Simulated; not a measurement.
# The cost of calculations on Si2HO

Si2HO (SMILES [O-][SiH]=[Si]) has 4 atoms, and is taken here with a charge of −1 and with spin multiplicity 1. A run at the r²SCAN-D4/def2-SVPD level (79 basis functions) needed 3.9 s, on 1 thread of an AMD EPYC (Zen 3). Every run below took under ten seconds.

Neighbour distances: Si–Si 2.16 Å, Si–O 1.54 Å, Si–H 1.56 Å. Single points, run with an electronic-structure code. Each run used 1 thread of an AMD EPYC (Zen 3).

| Method | Basis | Energy (hartree) | HOMO–LUMO gap (eV) | Wall time | Notes |
| --- | --- | --- | --- | --- | --- |
| r²SCAN-D4 | def2-SVPD (79 functions) | −654.45833 | 0.31 | 3.9 s | no search from other starts |
| HF | STO-3G (24 functions) | −645.23422 | – | 0.55 s |  |

No ratio is drawn from the two times, since the runs differ in settings. The highest filled level lies above zero in at least one run, where the extra charge is then held only by the finite basis.

The r²SCAN-D4/def2-SVPD run was launched with `dft run input.yaml --threads 1 --pin off --max-ram 2610MiB --events-out events.jsonl --progress --plain --runs-dir runs`.

Times are wall-clock times, each measured once on a shared host, where other jobs can slow it. The program was a development build of December 2026, and later builds may differ in speed. Unless noted, its times include a search for a lower state from other starts. The results hold for the settings shown, and need not be converged.
